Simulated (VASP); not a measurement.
# How long does r²SCAN take for Th?

The system is a crystal of composition Th. A run at the r²SCAN level (2 atoms, 14×14×8 k mesh) needed 13 min in VASP, with 1 MPI rank on an Intel Xeon.

Cell: 2 atoms, space group P6_3/mmc, edges of 3.546, 3.546 and 5.960 Å, angles of 90°, 90° and 120°, 32.45 Å³ per atom. Single points with forces and stress, computed with VASP 6.6.1. Settings: a 14×14×8 k mesh; no spin polarisation.

| Method | Basis | Gap (eV) | Pressure (GPa) | Wall time | Hardware | Notes |
| --- | --- | --- | --- | --- | --- | --- |
| PBE | PAW (Th), 500 eV | none | 0.5 | 1.9 min | 1 MPI rank, AMD EPYC (Zen 5) | also fields on a grid |
| r²SCAN | PAW (Th), 800 eV | none | 0.5 | 13 min | 1 MPI rank, Intel Xeon |  |

No cost ratio is given, since the runs differ in hardware and settings. The time of r²SCAN includes a first step with PBE, which took 3.2 min.

Each step of the r²SCAN run was launched with `mpirun -np 1 vasp_std > vasp.out`.

Each time is the wall time of a single run on a shared host, where other jobs can slow it. The results hold for the settings shown, and need not be converged.
